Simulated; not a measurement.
# The cost of calculations on CH7BOSi

CH7BOSi (SMILES BC(O)[SiH3]) has 11 atoms, and is taken here as neutral and with spin multiplicity 1. A run at the CCSD(T)/def2-TZVPP level (233 basis functions) finished in 7.9 min, on 2 threads of an Arm Neoverse V1.

Neighbour distances include: Si–C 1.95 Å, C–O 1.41 Å, B–C 1.51 Å, Si–H 1.48 to 1.49 Å. Single points, computed with an electronic-structure code. Hardware for each run: 2 threads of an Arm Neoverse V1.

| Method | Basis | Energy (hartree) | Correlation energy (hartree) | HOMO–LUMO gap (eV) | Dipole (D) | Wall time | Notes |
| --- | --- | --- | --- | --- | --- | --- | --- |
| LDA | def2-TZVPP (233 functions) | −429.50680 | – | 4.09 | – | 1.8 s |  |
| BLYP-D4 | def2-TZVPP (233 functions) | −431.86264 | – | 4.21 | – | 3.4 s |  |
| B97M-V | def2-TZVPP (233 functions) | −431.81936 | – | 4.81 | – | 14 s |  |
| r²SCAN-D4 | def2-TZVPP (233 functions) | −431.79839 | – | 4.76 | 2.11 | 7.5 s | also forces |
| CAM-B3LYP-D4 | def2-TZVPP (233 functions) | −431.85163 | – | 8.91 | – | 4.5 s |  |
| HSE06-D4 | def2-TZVPP (233 functions) | −431.60417 | – | 5.69 | – | 4.3 s |  |
| PBE0-D4 | def2-TZVPP (233 functions) | −431.61944 | – | 6.47 | – | 4.1 s |  |
| PBE-QIDH | def2-TZVPP (233 functions) | −431.50770 | – | – | – | 8.0 s | 8 frozen orbitals |
| MP2 | def2-QZVPP (451 functions) | −431.15903 | −0.69499 | – | – | 31 s | 8 frozen orbitals |
| RPA@PBE | def2-TZVPP (233 functions) | −431.52278 | −1.12639 | – | – | 7.0 s | 8 frozen orbitals |
| CCSD(T) | def2-TZVPP (233 functions) | −431.16944 | −0.72132 | – | – | 7.9 min | 8 frozen orbitals |

At the same numerical settings on the same kind of machine, PBE-QIDH/def2-TZVPP took about 4.5 times as long as LDA/def2-TZVPP, RPA@PBE/def2-TZVPP about 3.9 times and CCSD(T)/def2-TZVPP about 260 times. No ratio to LDA/def2-TZVPP is drawn for r²SCAN-D4/def2-TZVPP or MP2/def2-QZVPP, since the runs differ in settings.

The CCSD(T)/def2-TZVPP run was launched with `dft run in.yaml --threads 2 --pin off --events-out ev --progress --plain --max-ram 4352MiB`.

Each time is the wall time of a single run on a shared host, where other jobs can slow it. The program was a development build of December 2026, and later builds may differ in speed. Unless noted, its times include a search for a lower state from other starts. Results belong to these settings; their convergence is not shown here.
